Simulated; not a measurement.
# The cost of calculations on ZnN2H4

ZnN2H4 has 7 atoms, and is taken here as neutral and with spin multiplicity 3, which need not be its ground state. A run at the PBE0-D4/def2-TZVP level (134 basis functions) finished in 14 s, on 4 threads of an Intel Xeon at 2.5 GHz. Every run below took under a minute.

Neighbour distances: Zn–N 1.82 to 1.83 Å, N–H 1.02 Å. Single points, computed with an electronic-structure code. Settings: def2-TZVP (134 functions); unrestricted; no search from other starts. Each one ran with 4 threads of an Intel Xeon at 2.5 GHz.
- PBE-D4 (started from an earlier run): 5.5 s; energy −1890.81248 hartree
- r²SCAN-D4 (started from an earlier run): 16 s; energy −1891.12894 hartree
- PBE0-D4: 14 s; energy −1890.81647 hartree

No ratio to PBE-D4 is drawn for r²SCAN-D4 or PBE0-D4, because of different settings or a start from an earlier run.

The PBE0-D4 run was launched with `dft run in.yaml --threads 4 --pin off --events-out ev --progress --plain --max-ram 3916MiB`.

Each time is the wall time of a single run on a host shared with other jobs, which makes it rough. The times of the program are those of a development build of December 2026. Results belong to these settings; their convergence is not shown here.
